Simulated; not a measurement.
# How long does r²SCAN50 take for C4H10S?

C4H10S has 15 atoms, and is taken here with a charge of +1 and with spin multiplicity 2. A run at the r²SCAN50-D3(BJ)-ATM/aug-cc-pVTZ level (464 basis functions) took 36 s, on 4 threads of an Intel Xeon. Every run below took under a minute.

Neighbour distances: C–S 1.80 to 1.81 Å, C–C 1.52 Å, C–H 1.09 to 1.10 Å. Single points, run with an electronic-structure code. Settings: 3-21G (69 functions); unrestricted. Each run used 1 thread of an Arm Neoverse V1.

| Method | Energy (hartree) | Correlation energy (hartree) | Wall time | Notes |
| --- | --- | --- | --- | --- |
| MP2 | −552.10963 | −0.41114 | 1.1 s | 9 frozen orbitals |
| CCSD | −552.17032 | −0.47184 | 8.7 s | 9 frozen orbitals |
| CCSD(T) | −552.18187 | −0.48338 | 14 s | 9 frozen orbitals |

No ratio to MP2 is drawn for CCSD or CCSD(T), because of searches for a lower state. MP2 gives 85 % of the correlation energy of CCSD(T).

Neighbour distances: C–S 1.80 to 1.81 Å, C–C 1.52 Å, C–H 1.09 to 1.10 Å. Single points with forces, computed with an electronic-structure code. Each one ran with 4 threads of an Intel Xeon.

| Method | Basis | Energy (hartree) | Wall time | Notes |
| --- | --- | --- | --- | --- |
| LDA | def2-mTZVPP (153 functions) | −553.48849 | 4.0 s | restricted open-shell |
| r²SCAN50-D3(BJ)-ATM | aug-cc-pVTZ (464 functions) | −556.25404 | 36 s | unrestricted |

No ratio is drawn from the two times, since the runs differ in settings.

The r²SCAN50-D3(BJ)-ATM/aug-cc-pVTZ run was launched with `dft run in.yaml --threads 4 --pin off --events-out ev --progress --plain --max-ram 10444MiB`.

Each time is the wall time of a single run on a host shared with other jobs, which makes it rough. The times of the program are those of a development build of December 2026. Unless noted, its times include a search for a lower state from other starts. Results belong to these settings; their convergence is not shown here.
